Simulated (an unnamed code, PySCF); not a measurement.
# Timings for C5H10: PBE, B3LYP and more

C5H10 (SMILES CCC1CC1) has 15 atoms, and is taken here as neutral and with spin multiplicity 1. An NMR calculation at the B3LYP/pcSseg-1 level (135 basis functions) took 9.9 s in PySCF, on 1 thread of an Intel Xeon Platinum 8581C (Emerald Rapids).

Neighbour distances: C–C 1.50 to 1.52 Å, C–H 1.09 to 1.10 Å. NMR calculations, computed with PySCF 2.14.0 (with in-house routines). Settings: pcSseg-1 (135 functions); density fitting. Each one ran with 1 thread of an Intel Xeon Platinum 8581C (Emerald Rapids).

| Method | Mean C shielding (ppm) | Mean H shielding (ppm) | HOMO–LUMO gap (eV) | Wall time |
| --- | --- | --- | --- | --- |
| KT3 | 166.6 | 30.65 | 7.40 | 11 s |
| PBE | 164.1 | 30.53 | 7.46 | 12 s |
| B3LYP | 163.9 | 30.73 | 9.04 | 9.9 s |
| PBE0 | 169.7 | 30.63 | 9.59 | 8.5 s |
| mPW1PW91 | 168.8 | 30.68 | 9.64 | 9.2 s |

At the same numerical settings on the same kind of machine, PBE0 took about 0.69 times as long as PBE. A ratio under one can come from fewer iterations or a quieter host.

Another geometry was used too. Neighbour distances: C–C 1.50 to 1.52 Å, C–H 1.08 to 1.09 Å. Single point, run with the unnamed code. Settings: def2-SVP (120 functions); no search from other starts. r²SCAN-D4 result: energy −196.25100 hartree.

The r²SCAN-D4/def2-SVP run was launched with `dft run input.yaml --threads 2 --pin off --max-ram 4350MiB --events-out events.jsonl --progress --plain --runs-dir runs`.

Times are wall-clock times, each measured once on a shared host, where other jobs can slow it. The unnamed code was a development build of December 2026. The results hold for the settings shown, and need not be converged.
